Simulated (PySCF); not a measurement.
# C4H5FO3 at 2 levels of theory: results, times and hardware

C4H5FO3 (SMILES COC(=O)C=C(O)F) has 13 atoms, and is taken here as neutral and with spin multiplicity 1. An NMR calculation at the PBE0/pcSseg-1 level (161 basis functions) took 14 s in PySCF, on 1 thread of an Arm Neoverse V2. Every run below took under a minute.

Neighbour distances include: C–F 1.34 Å, C–O 1.21 to 1.42 Å, C–C 1.33 to 1.47 Å, O–H 0.97 Å. NMR calculations, computed with PySCF 2.14.0 (with in-house routines). Settings: pcSseg-1 (161 functions); density fitting; continuum solvent, water. Hardware for each run: 1 thread of an Arm Neoverse V2.
- revPBE: 12 s; mean C shielding 66.1 ppm, mean H shielding 27.26 ppm, HOMO–LUMO gap 4.54 eV
- PBE0: 14 s; mean C shielding 67.0 ppm, mean H shielding 27.12 ppm, HOMO–LUMO gap 6.68 eV

With matching settings and hardware, PBE0 took about 1.2 times as long as revPBE.

Times are wall-clock times, each measured once on a shared host, where other jobs can slow it. The results hold for the settings shown, and need not be converged.
